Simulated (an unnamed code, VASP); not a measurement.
# CdTlSe2: results and run times by method

The system is a crystal of composition CdTlSe2. A run at the HSE06 level (4 atoms, 3×3×2 k mesh) finished in 8.0 min in VASP, with 1 MPI rank on an Intel Xeon Platinum 8375C (Ice Lake).

Starting cell: 4 atoms, space group P-3m1, edges of 3.774, 3.774 and 7.051 Å, angles of 90°, 90° and 60°, 21.74 Å³ per atom. Relaxation of the atoms, run with the unnamed code. Further output: DOS, Bader charges, populations and fields on a grid. Settings: plane waves to 500 eV with fully relativistic PAW; a 6×6×3 k mesh; noncollinear spin; started from an earlier run; r²SCAN+SOC on 2 threads of an Arm Neoverse V1. Result: no gap.

Another cell: 4 atoms, space group P-3m1, edges of 4.115, 4.115 and 7.178 Å, angles of 90°, 90° and 120°, 26.32 Å³ per atom. Single point with forces and stress, computed with VASP 6.6.1. Settings: plane waves to 500 eV with PAW (Cd, Se, Tl_d); a 7×7×4 k mesh; no spin polarisation. LDA took 37 s with 1 MPI rank on an AMD EPYC 7R13 (Zen 3). Result: no gap, pressure −4.8 GPa, largest force 0.169 eV/Å.

Another cell: 4 atoms, space group P-3m1, edges of 3.721, 3.721 and 6.951 Å, angles of 90°, 90° and 60°, 20.83 Å³ per atom. Single point with forces, stress and fields on a grid, run with VASP 6.6.1. Settings: plane waves to 400 eV with PAW (Cd, Se, Tl_d); a 3×3×2 k mesh; no spin polarisation. HSE06 took 8.0 min with 1 MPI rank on an Intel Xeon Platinum 8375C (Ice Lake). Result: no gap, pressure 18.0 GPa, largest force 0.899 eV/Å.

The forces show that the atoms are well away from equilibrium. The time of HSE06 includes a first step with PBE, which took 9.3 s.

Each step of the HSE06 run was launched with `mpirun -np 1 vasp_std > vasp.out`.

Times are wall-clock times, each measured once on a host shared with other jobs, which makes it rough. The 3×3×2 mesh is coarse, and a denser one would cost more. The results hold for the settings shown, and need not be converged.
